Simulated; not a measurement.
GaSiNCl2 at 2 levels of theory: results, times and hardware

GaSiNCl2 has 5 atoms, and is taken here as neutral and with spin multiplicity 1. A run at the r²SCAN-D4/def2-SVP level (100 basis functions) took 2.4 s, on 1 thread of an Intel Xeon Platinum 8488C (Sapphire Rapids).

Neighbour distances: Ga–Cl 2.64 Å, Ga–N 2.26 Å, Si–Cl 1.97 to 2.31 Å, Si–N 1.59 Å. Single points, run with an electronic-structure code. Each one ran with 1 thread of an Intel Xeon Platinum 8488C (Sapphire Rapids).

Method     Basis                     Energy (hartree)  HOMO–LUMO gap (eV)  Wall time  Notes
r²SCAN-D4  def2-SVP (100 functions)  −3188.76501       3.38                2.4 s      no search from other starts
HF         STO-3G (50 functions)     −3149.32657       –                   1.9 s

No ratio is drawn from the two times, since the runs differ in settings.

The r²SCAN-D4/def2-SVP run was launched with:
    dft run input.yaml --threads 1 --pin off --max-ram 2610MiB --events-out events.jsonl --progress --plain --runs-dir runs

Each time is the wall time of a single run on a host shared with other jobs, which makes it rough. The program was a development build of December 2026, and later builds may differ in speed. Unless noted, its times include a search for a lower state from other starts. Results belong to these settings; their convergence is not shown here.
